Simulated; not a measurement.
# CrO2ClF: results and run times by method

CrO2ClF (SMILES [O]=[Cr](=[O])([F])[Cl]) has 5 atoms, and is taken here as neutral and with spin multiplicity 1. A geometry optimisation at the ωB97M-V/def2-SVP level (91 basis functions) needed 94 s, on 1 thread of an Arm Neoverse V2.

Neighbour distances at the start: Cr–Cl 2.13 Å, Cr–F 1.70 Å, Cr–O 1.56 Å. Geometry optimisations, run with an electronic-structure code. Settings: def2-SVP (91 functions). Each run used 1 thread of an Arm Neoverse V2.
- PBE-D4: 11 s; energy −1753.98543 hartree, dipole 0.63 D
- ωB97M-V: 94 s; energy −1754.36311 hartree, dipole 0.33 D

No ratio is drawn from the two times, because of possibly different numbers of steps.

The ωB97M-V run was launched with `dft run input.yaml --threads 1 --pin off --max-ram 2560MiB --backend cpu --events-out ev --progress --plain --runs-dir out`.

Times are wall-clock times, each measured once on a shared host, where other jobs can slow it. The times of the program are those of a development build of December 2026. Unless noted, its times include a search for a lower state from other starts. The results hold for the settings shown, and need not be converged.
